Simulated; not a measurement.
# How long does CCSD(T) take for C2H5ClGeSi?

C2H5ClGeSi (SMILES Cl[SiH2]C#[C][GeH3]) has 10 atoms, and is taken here as neutral and with spin multiplicity 1. A run at the CCSD(T)/def2-TZVPP level (264 basis functions) took 5.1 min, on 4 threads of an Arm Neoverse V1. Every run below took under ten minutes.

Neighbour distances include: Ge–C 1.90 Å, Si–Cl 2.05 Å, Si–C 1.81 Å, C–C 1.21 Å. Single points, computed with an electronic-structure code. Each one ran with 4 threads of an Arm Neoverse V1.

| Method | Basis | Energy (hartree) | Correlation energy (hartree) | HOMO–LUMO gap (eV) | Dipole (D) | Wall time | Notes |
| --- | --- | --- | --- | --- | --- | --- | --- |
| LDA | def2-TZVPP (264 functions) | −2899.39833 | – | 5.10 | – | 1.8 s |  |
| revPBE-D4 | def2-TZVPP (264 functions) | −2905.65140 | – | 5.25 | – | 2.8 s |  |
| B97M-V | def2-TZVPP (264 functions) | −2905.38423 | – | 5.70 | – | 12 s |  |
| r²SCAN-D4 | def2-TZVPP (264 functions) | −2905.84575 | – | 5.68 | 1.82 | 7.0 s | also forces |
| HSE06-D4 | def2-TZVPP (264 functions) | −2905.30898 | – | 6.51 | – | 6.0 s |  |
| PBE0-D4 | def2-TZVPP (264 functions) | −2905.32797 | – | 7.29 | – | 5.5 s |  |
| ωB97X-V | def2-TZVPP (264 functions) | −2905.63093 | – | 11.75 | – | 12 s |  |
| PBE-QIDH | def2-TZVPP (264 functions) | −2904.81613 | – | – | – | 8.5 s | 21 frozen orbitals |
| MP2 | def2-QZVPP (493 functions) | −2903.74892 | −1.17609 | – | – | 35 s | 21 frozen orbitals |
| RPA@PBE | def2-TZVPP (264 functions) | −2903.86402 | −1.43411 | – | – | 6.5 s | 21 frozen orbitals |
| CCSD(T) | def2-TZVPP (264 functions) | −2903.45686 | −0.95097 | – | – | 5.1 min | 21 frozen orbitals |

At the same numerical settings on the same kind of machine, PBE-QIDH/def2-TZVPP took about 4.8 times as long as LDA/def2-TZVPP, RPA@PBE/def2-TZVPP about 3.7 times and CCSD(T)/def2-TZVPP about 170 times. No ratio to LDA/def2-TZVPP is drawn for r²SCAN-D4/def2-TZVPP or MP2/def2-QZVPP, since the runs differ in settings.

The CCSD(T)/def2-TZVPP run was launched with `dft run in.yaml --threads 4 --pin off --events-out ev --progress --plain --max-ram 10444MiB`.

Times are wall-clock times, each measured once on a host shared with other jobs, which makes it rough. The program was a development build of December 2026, and later builds may differ in speed. Unless noted, its times include a search for a lower state from other starts. Results belong to these settings; their convergence is not shown here.
